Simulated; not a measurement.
What r²SCAN and CCSD(T) cost for InGeOF3

InGeOF3 has 6 atoms, and is taken here as neutral and with spin multiplicity 1. A run at the CCSD(T)/def2-SVP level (114 basis functions) needed 18 s, on 2 threads of an Intel Xeon Platinum 8375C (Ice Lake). Every run below took under a minute.

Neighbour distances: In–Ge 3.25 Å, In–O 2.16 Å, Ge–F 1.74 to 1.77 Å, Ge–O 1.72 Å. Single points, run with an electronic-structure code. Settings: core potential. Each one ran with 2 threads of an Intel Xeon Platinum 8375C (Ice Lake).

Method   Basis                       Energy (hartree)  Correlation energy (hartree)  HOMO–LUMO gap (eV)  Dipole (D)  Wall time  Notes
PBE0     def2-SVPD (162 functions)   −2640.93414       –                             5.97                5.15        6.6 s      also forces
MP2      def2-TZVPP (222 functions)  −2639.63562       −1.50073                      –                   –           6.9 s      17 frozen orbitals
CCSD(T)  def2-SVP (114 functions)    −2638.43600       −1.05932                      –                   –           18 s       17 frozen orbitals

No ratio to PBE0/def2-SVPD is drawn for MP2/def2-TZVPP or CCSD(T)/def2-SVP, since the runs differ in settings.

Another geometry was used too. Neighbour distances: In–Ge 3.22 Å, In–O 2.29 Å, Ge–F 1.70 to 1.81 Å, Ge–O 1.62 Å. Single point, computed with an electronic-structure code. Settings: def2-SVP (114 functions); no search from other starts; core potential. r²SCAN-D4 took 1.8 s on 2 threads of an Intel Xeon Platinum 8375C (Ice Lake). Result: energy −2641.42370 hartree, HOMO–LUMO gap 4.69 eV.

The CCSD(T)/def2-SVP run was launched with:
    dft run input.yaml --threads 2 --pin off --max-ram 4350MiB --events-out events.jsonl --progress --plain --runs-dir runs

Each time is the wall time of a single run on a shared host, where other jobs can slow it. The program was a development build of December 2026, and later builds may differ in speed. Unless noted, its times include a search for a lower state from other starts. The results hold for the settings shown, and need not be converged.
